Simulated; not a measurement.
HfNH3 at 11 levels of theory: results, times and hardware

HfNH3 has 5 atoms, and is taken here with a charge of +1 and with spin multiplicity 2. A run at the CCSDT(Q)/def2-SVP level (61 basis functions) finished in 9.6 min, on 1 thread of an Arm Neoverse N1. Every run below took under ten minutes.

Neighbour distances: Hf–N 2.29 Å, N–H 1.02 Å. Single points, computed with an electronic-structure code. Settings: core potential.

Method          Basis                       Energy (hartree)  Correlation energy (hartree)  Wall time  Hardware                                            Notes
PBE             def2-TZVPP (129 functions)  −104.21456        –                             43 s       1 × NVIDIA H100 + 2 threads, AMD EPYC 7R13 (Zen 3)  unrestricted
r²SCAN          def2-TZVPP (129 functions)  −104.25786        –                             60 s       1 × NVIDIA H100 + 2 threads, AMD EPYC 7R13 (Zen 3)  unrestricted
HF              def2-TZVPP (129 functions)  −103.43712        –                             29 s       1 thread, AMD EPYC 7R13 (Zen 3)                     unrestricted
B3LYP           def2-TZVPP (129 functions)  −104.29234        –                             18 s       1 × NVIDIA H100 + 2 threads, AMD EPYC 7R13 (Zen 3)  unrestricted
PBE0            def2-TZVPP (129 functions)  −104.19045        –                             10 s       1 × NVIDIA H100 + 2 threads, AMD EPYC 7R13 (Zen 3)  unrestricted
ωB97M-V         def2-TZVPP (129 functions)  −104.16515        –                             51 s       1 × NVIDIA H100 + 2 threads, AMD EPYC 7R13 (Zen 3)  unrestricted
B2PLYP          def2-TZVPP (129 functions)  −104.05648        –                             20 s       1 × NVIDIA H100 + 2 threads, AMD EPYC 7R13 (Zen 3)  5 frozen orbitals; unrestricted
RPA@PBE         def2-TZVPP (129 functions)  −103.90495        −0.48896                      16 s       1 × NVIDIA H100 + 2 threads, AMD EPYC 7R13 (Zen 3)  5 frozen orbitals; unrestricted
SC-NEVPT2(9,9)  def2-SVP (61 functions)     −103.56722        –                             73 s       1 thread, Arm Neoverse N1                           frozen core; restricted open-shell
CCSD(T)         def2-TZVPP (129 functions)  −103.73851        −0.31331                      1.8 min    1 × NVIDIA H100 + 2 threads, AMD EPYC 7R13 (Zen 3)  5 frozen orbitals; restricted open-shell
CCSDT(Q)        def2-SVP (61 functions)     −103.60652        −0.24574                      9.6 min    1 thread, Arm Neoverse N1                           5 frozen orbitals; unrestricted

No ratio to PBE/def2-TZVPP is drawn for the higher levels, because of different hardware or settings or searches for a lower state. ⟨S²⟩ of the unrestricted determinant reaches 1.47, against 0.75 for a pure spin state. The T1 diagnostic reaches 0.063, so coupled cluster is less dependable here than usual.

The CCSDT(Q)/def2-SVP run was launched with:
    dft run in.yaml --threads 1 --pin off --events-out ev --progress --plain --max-ram 2393MiB

Times are wall-clock times, each measured once on a host shared with other jobs, which makes it rough. Other jobs may have used the GPU too. The program was a development build of December 2026, and later builds may differ in speed. Unless noted, its times include a search for a lower state from other starts. Results belong to these settings; their convergence is not shown here.
